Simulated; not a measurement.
# How long does CCSD(T) take for C5H7FOSi?

C5H7FOSi (SMILES COC1=CC=C[SiH]1F) has 15 atoms, and is taken here as neutral and with spin multiplicity 1. A run at the CCSD(T)/def2-SVP level (151 basis functions) needed 75 s, on 2 threads of an Arm Neoverse V2. Every run below took under five minutes.

Neighbour distances include: Si–F 1.64 Å, Si–C 1.86 to 1.91 Å, C–O 1.35 to 1.42 Å, C–C 1.37 to 1.48 Å. Single points, run with an electronic-structure code. Each one ran with 2 threads of an Arm Neoverse V2.

| Method | Basis | Energy (hartree) | Correlation energy (hartree) | Wall time | Notes |
| --- | --- | --- | --- | --- | --- |
| MP2 | def2-TZVPP (357 functions) | −658.22063 | −1.39949 | 20 s | 12 frozen orbitals |
| CCSD(T) | def2-SVP (151 functions) | −657.49826 | −1.21625 | 75 s | 12 frozen orbitals |

No ratio is drawn from the two times, since the runs differ in settings.

Another geometry was used too. Neighbour distances include: Si–F 1.62 Å, Si–C 1.88 to 1.91 Å, C–O 1.35 to 1.41 Å, C–C 1.34 to 1.45 Å. Single point, computed with an electronic-structure code. Settings: def2-SVP (151 functions); no search from other starts. r²SCAN-D4 took 3.6 s on 2 threads of an Arm Neoverse V2. Result: energy −658.71968 hartree, HOMO–LUMO gap 2.90 eV.

The CCSD(T)/def2-SVP run was launched with `dft run input.yaml --threads 2 --pin off --max-ram 5220MiB --events-out events.jsonl --progress --plain --runs-dir runs`.

Times are wall-clock times, each measured once on a host shared with other jobs, which makes it rough. The times of the program are those of a development build of December 2026. Unless noted, its times include a search for a lower state from other starts. Results belong to these settings; their convergence is not shown here.
